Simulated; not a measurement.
GaSiH3OF2: results and run times by method

GaSiH3OF2 has 8 atoms, and is taken here with a charge of −1 and with spin multiplicity 2. A run at the B97/cc-pVDZ level (102 basis functions) took 6.5 s, on 4 threads of an Arm Neoverse V2. Every run below took under ten seconds.

Neighbour distances: Ga–F 1.73 Å, Ga–O 1.74 Å, Si–O 1.64 Å, Si–H 1.48 to 1.49 Å. Single points, computed with an electronic-structure code. Settings: unrestricted. Each one ran with 4 threads of an Arm Neoverse V2.

Method  Basis                       Energy (hartree)  Wall time  Notes
r²SCAN  cc-pVTZ-DK (209 functions)  −2511.02909       8.5 s      also forces
B2PLYP  STO-3G (45 functions)       −2460.19396       5.5 s      17 frozen orbitals

No ratio is drawn from the two times, since the runs differ in settings. ⟨S²⟩ of the unrestricted determinant reaches 1.28, against 0.75 for a pure spin state.

Another geometry was used too. Neighbour distances: Ga–F 1.69 to 1.78 Å, Ga–O 1.62 Å, Si–O 1.75 Å, Si–H 1.24 to 1.71 Å. The geometry need not be a minimum. Single point with forces, computed with an electronic-structure code. Settings: cc-pVDZ (102 functions); unrestricted. B97 took 6.5 s on 4 threads of an Arm Neoverse V2. Result: energy −2490.85497 hartree.

The B97/cc-pVDZ run was launched with:
    dft run in.yaml --threads 4 --pin off --events-out ev --progress --plain --max-ram 10444MiB

Each time is the wall time of a single run on a host shared with other jobs, which makes it rough. The times of the program are those of a development build of December 2026. Unless noted, its times include a search for a lower state from other starts. Results belong to these settings; their convergence is not shown here.
